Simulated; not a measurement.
# C4H9BrSi at 2 levels of theory: results, times and hardware

C4H9BrSi (SMILES C=CC[SiH2]CBr) has 15 atoms, and is taken here as neutral and with spin multiplicity 1. A run at the r²SCAN-D4/def2-SVP level (151 basis functions) finished in 3.9 s, on 2 threads of an Arm Neoverse V2. Every run below took under ten seconds.

Neighbour distances include: C–Br 1.95 Å, Si–C 1.91 Å, C–C 1.32 to 1.49 Å, Si–H 1.46 to 1.47 Å. Single points, computed with an electronic-structure code. Each run used 2 threads of an Arm Neoverse V2.

| Method | Basis | Energy (hartree) | HOMO–LUMO gap (eV) | Wall time | Notes |
| --- | --- | --- | --- | --- | --- |
| r²SCAN-D4 | def2-SVP (151 functions) | −3020.82022 | 5.45 | 3.9 s | no search from other starts |
| HF | STO-3G (56 functions) | −2985.11973 | – | 0.34 s |  |

No ratio is drawn from the two times, since the runs differ in settings.

The r²SCAN-D4/def2-SVP run was launched with `dft run input.yaml --threads 2 --pin off --max-ram 5220MiB --events-out events.jsonl --progress --plain --runs-dir runs`.

Each time is the wall time of a single run on a host shared with other jobs, which makes it rough. The times of the program are those of a development build of December 2026. Unless noted, its times include a search for a lower state from other starts. Results belong to these settings; their convergence is not shown here.
